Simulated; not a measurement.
# How long does HSE06 take for Ti23BO48?

The system is a supercell of composition Ti23BO48 with a charge of −1 per cell. A relaxation of the atoms at the HSE06 level (72 atoms, 1×1×1 shifted k mesh) needed 33 s, on one NVIDIA GB200 GPU and 8 threads of an Arm Neoverse V2. Every run below took under a minute.

Starting cell: 72 atoms, edges of 9.183, 9.183 and 8.817 Å, angles of 90°, 10.33 Å³ per atom. Relaxation of the atoms, run with an electronic-structure code. Further output: populations and analysis of states. Settings: plane waves to 420 eV with PAW; a 1×1×1 shifted k mesh; no spin polarisation; symmetry off. HSE06 took 33 s on one NVIDIA GB200 GPU and 8 threads of an Arm Neoverse V2. Result: gap 3.79 eV.

Starting cell: 72 atoms, edges of 9.183, 9.183 and 8.817 Å, angles of 90°, 10.33 Å³ per atom. Its atoms' positions may differ from those above. Relaxation of the atoms, run with an electronic-structure code. Further output: populations. Settings: plane waves to 420 eV with PAW; a 1×1×1 shifted k mesh; no spin polarisation; symmetry off. PBEsol took 10 s on one NVIDIA GB200 GPU and 8 threads of an Arm Neoverse V2. Result: gap 2.20 eV.

The HSE06 run was launched with `dft run in.yaml --threads 8 --pin off --max-ram 118750MiB --runs-dir r --events-out ev --progress --plain --backend cuda --devices 0, --max-vram 170GiB`.

Times are wall-clock times, each measured once on a host shared with other jobs, which makes it rough. Other jobs may have used the GPU too. The program was a development build of December 2026, and later builds may differ in speed. Gaps lie between the cell's highest filled and lowest empty level on the k mesh. The 1×1×1 mesh is coarse, and a denser one would cost more. The results hold for the settings shown, and need not be converged.
